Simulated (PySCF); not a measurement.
How long does PBE0 take for C6H6NO2?

C6H6NO2 (SMILES C=C(C#N)C(C)=C([O-])O) has 15 atoms, and is taken here with a charge of −1 and with spin multiplicity 1. A run at the PBE0-D3(BJ)/ma-def2-SVP level (192 basis functions) needed 13 s in PySCF, on 1 thread of an Arm Neoverse V1. Every run below took under a minute.

Neighbour distances include: C–O 1.24 to 1.39 Å, C–N 1.16 Å, C–C 1.37 to 1.51 Å, O–H 0.97 Å. Single points, computed with PySCF 2.14.0 (with in-house routines). Settings: ma-def2-SVP (192 functions); density fitting. Hardware for each run: 1 thread of an Arm Neoverse V1.

Method       Energy (hartree)  HOMO–LUMO gap (eV)  Wall time
PBE-D3(BJ)   −436.68582        2.25                31 s
PBE0-D3(BJ)  −436.68936        3.93                13 s

At the same numerical settings on the same kind of machine, PBE0-D3(BJ) took about 0.42 times as long as PBE-D3(BJ). A ratio under one can come from fewer iterations or a quieter host. The highest filled level lies above zero in at least one run, where the extra charge is then held only by the finite basis.

Each time is the wall time of a single run on a shared host, where other jobs can slow it. The results hold for the settings shown, and need not be converged.
